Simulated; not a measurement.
# CH5GaSn: results and run times by method

CH5GaSn has 8 atoms, and is taken here as neutral and with spin multiplicity 1. A run at the CCSD(T)/def2-TZVP level (159 basis functions) needed 22 s, on 2 threads of an Intel Xeon 6975P-C (Granite Rapids).

Neighbour distances: Ga–Sn 2.91 Å, Sn–C 2.25 Å, Sn–H 1.91 Å, C–H 1.10 to 1.11 Å. Single points, run with an electronic-structure code. Settings: core potential. Each one ran with 2 threads of an Intel Xeon 6975P-C (Granite Rapids).

| Method | Basis | Energy (hartree) | Correlation energy (hartree) | HOMO–LUMO gap (eV) | Dipole (D) | Wall time | Notes |
| --- | --- | --- | --- | --- | --- | --- | --- |
| PBE0 | def2-TZVPD (192 functions) | −2179.96908 | – | 4.51 | 0.28 | 5.4 s | also forces |
| CCSD(T) | def2-TZVP (159 functions) | −2178.12483 | −0.76332 | – | – | 22 s | 14 frozen orbitals |

No ratio is drawn from the two times, since the runs differ in settings.

Another geometry was used too. Neighbour distances: Ga–Sn 3.22 Å, Sn–C 2.30 Å, Sn–H 1.96 Å, C–H 1.09 Å. Single point, computed with an electronic-structure code. Settings: def2-SVP (97 functions); no search from other starts; core potential. r²SCAN-D4 took 1.1 s on 2 threads of an Intel Xeon 6975P-C (Granite Rapids). Result: energy −2179.99051 hartree, HOMO–LUMO gap 2.81 eV.

The CCSD(T)/def2-TZVP run was launched with `dft run input.yaml --threads 2 --pin off --max-ram 4350MiB --events-out events.jsonl --progress --plain --runs-dir runs`.

Times are wall-clock times, each measured once on a shared host, where other jobs can slow it. The program was a development build of December 2026, and later builds may differ in speed. Unless noted, its times include a search for a lower state from other starts. Results belong to these settings; their convergence is not shown here.
